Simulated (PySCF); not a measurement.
Timings for C6H10O2: KT3 and PBE0

C6H10O2 (SMILES C=CCOC(=C)CO) has 18 atoms, and is taken here as neutral and with spin multiplicity 1. An NMR calculation at the PBE0/pcSseg-1 level (186 basis functions) took 31 s in PySCF, on 1 thread of an Arm Neoverse V2.

Neighbour distances: C–O 1.36 to 1.41 Å, C–C 1.32 to 1.51 Å, O–H 0.97 Å, C–H 1.07 to 1.10 Å. NMR calculations, computed with PySCF 2.14.0 (with in-house routines). Settings: pcSseg-1 (186 functions); density fitting. Each run used 1 thread of an Arm Neoverse V2.

Method  Mean C shielding (ppm)  Mean H shielding (ppm)  HOMO–LUMO gap (eV)  Wall time  Notes
KT3     81.5                    27.42                   4.60                33 s
PBE0    76.2                    27.25                   6.83                31 s       also field gradients and fields on a grid

No cost ratio is given, since the runs differ in settings.

Times are wall-clock times, each measured once on a shared host, where other jobs can slow it. Results belong to these settings; their convergence is not shown here.
